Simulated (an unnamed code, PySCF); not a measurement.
# C5H8: results and run times by method

C5H8 has 13 atoms, and is taken here as neutral and with spin multiplicity 1.

Neighbour distances: C–C 1.54 to 1.86 Å, C–H 1.08 to 1.09 Å. Single points, run with the unnamed code. Each run used 2 threads of an Arm Neoverse V2.

| Method | Basis | Energy (hartree) | Wall time | Notes |
| --- | --- | --- | --- | --- |
| r²SCAN-D4 | def2-SVP (110 functions) | −194.99525 | 1.5 s | no search from other starts |
| HF | STO-3G (33 functions) | −191.61435 | 0.14 s |  |

No cost ratio is given, since the runs differ in settings.

Neighbour distances: C–C 1.54 to 1.86 Å, C–H 1.08 to 1.09 Å. NMR calculation, computed with PySCF 2.14.0 (with in-house routines). Settings: pcSseg-1 (125 functions); density fitting; B3LYP. Result: mean C shielding 136.6 ppm, mean H shielding 29.87 ppm, HOMO–LUMO gap 9.86 eV.

The r²SCAN-D4/def2-SVP run was launched with `dft run input.yaml --threads 2 --pin off --max-ram 4350MiB --events-out events.jsonl --progress --plain --runs-dir runs`.

Times are wall-clock times, each measured once on a shared host, where other jobs can slow it. The times of the unnamed code are those of a development build of December 2026. Unless noted, its times include a search for a lower state from other starts. The results hold for the settings shown, and need not be converged.
